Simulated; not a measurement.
# Timings for ZnNH4: PBE, CCSD(T) and more

ZnNH4 (SMILES [NH3+][ZnH]) has 6 atoms, and is taken here with a charge of +1 and with spin multiplicity 1. A run at the CCSD(T)/def2-TZVPP level (151 basis functions) finished in 10 s, on 2 threads of an AMD EPYC 9R14 (Zen 4). Every run below took under a minute.

Neighbour distances: Zn–N 1.99 Å, Zn–H 1.51 Å, N–H 1.02 Å. Single points, run with an electronic-structure code. Settings: def2-TZVPP (151 functions). Each run used 2 threads of an AMD EPYC 9R14 (Zen 4).

| Method | Energy (hartree) | Correlation energy (hartree) | HOMO–LUMO gap (eV) | Wall time | Notes |
| --- | --- | --- | --- | --- | --- |
| PBE-D4 | −1835.99984 | – | – | 0.80 s |  |
| r²SCAN-D4 | −1836.29133 | – | – | 1.6 s |  |
| B3LYP-D4 | −1836.39826 | – | – | 1.2 s |  |
| PBE0-D4 | −1836.02473 | – | 8.27 | 1.1 s |  |
| ωB97M-V | −1836.20886 | – | – | 3.0 s |  |
| CCSD(T) | −1835.10976 | −0.71880 | – | 10 s | 10 frozen orbitals |

On like hardware and at like settings, ωB97M-V took about 1.9 times as long as r²SCAN-D4, and CCSD(T) about 6.3 times.

The CCSD(T) run was launched with `dft run in.yaml --threads 2 --pin off --events-out ev --progress --plain --max-ram 4352MiB`.

Times are wall-clock times, each measured once on a host shared with other jobs, which makes it rough. The times of the program are those of a development build of December 2026. Unless noted, its times include a search for a lower state from other starts. The results hold for the settings shown, and need not be converged.
